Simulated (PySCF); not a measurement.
# What PBE and PBE0 cost for B3N3H14

B3N3H14 (SMILES [BH3-][NH2+][BH2-][NH2+][BH2-][NH3+]) has 20 atoms, and is taken here as neutral and with spin multiplicity 1. An NMR calculation at the PBE0/pcSseg-1 level (172 basis functions) finished in 22 s in PySCF, on 1 thread of an Arm Neoverse V1. Every run below took under a minute.

Neighbour distances: B–N 1.57 to 1.60 Å, N–H 1.02 to 1.04 Å, B–H 1.22 to 1.24 Å. NMR calculations, run with PySCF 2.14.0 (with in-house routines). Settings: pcSseg-1 (172 functions); density fitting. Each one ran with 1 thread of an Arm Neoverse V1.
- PBE: 32 s; mean H shielding 28.53 ppm, HOMO–LUMO gap 6.23 eV
- PBE0 (continuum solvent, water): 22 s; mean H shielding 28.65 ppm, HOMO–LUMO gap 9.32 eV

No cost ratio is given, since the runs differ in settings.

Times are wall-clock times, each measured once on a shared host, where other jobs can slow it. Results belong to these settings; their convergence is not shown here.
